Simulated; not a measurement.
# Timings for Ru2GaGe: PBE and r²SCAN

The system is a crystal of composition Ru2GaGe. A relaxation of cell and atoms at the r²SCAN level (4 atoms, 14×14×14 k mesh) finished in 2.3 min, on 1 thread of an Arm Neoverse V1. Every run below took under five minutes.

Starting cell: 4 atoms, space group Fm-3m, edges of 4.281 Å, angles of 60°, 13.87 Å³ per atom. Relaxations of cell and atoms, run with an electronic-structure code. Settings: a 14×14×14 k mesh; no spin polarisation. Each run used 1 thread of an Arm Neoverse V1.
- PBE (plane waves to 420 eV with PAW): 36 s; relaxed volume 13.88 Å³/atom, no gap
- r²SCAN (plane waves to 500 eV with PAW): 2.3 min; relaxed volume 13.48 Å³/atom, no gap

No cost ratio is given, since the runs differ in settings.

The r²SCAN run was launched with `dft run input.yaml --threads 1 --pin off --max-ram 2560MiB --backend cpu --events-out ev --progress --plain --runs-dir out`.

Each time is the wall time of a single run on a shared host, where other jobs can slow it. The program was a development build of December 2026, and later builds may differ in speed. The results hold for the settings shown, and need not be converged.
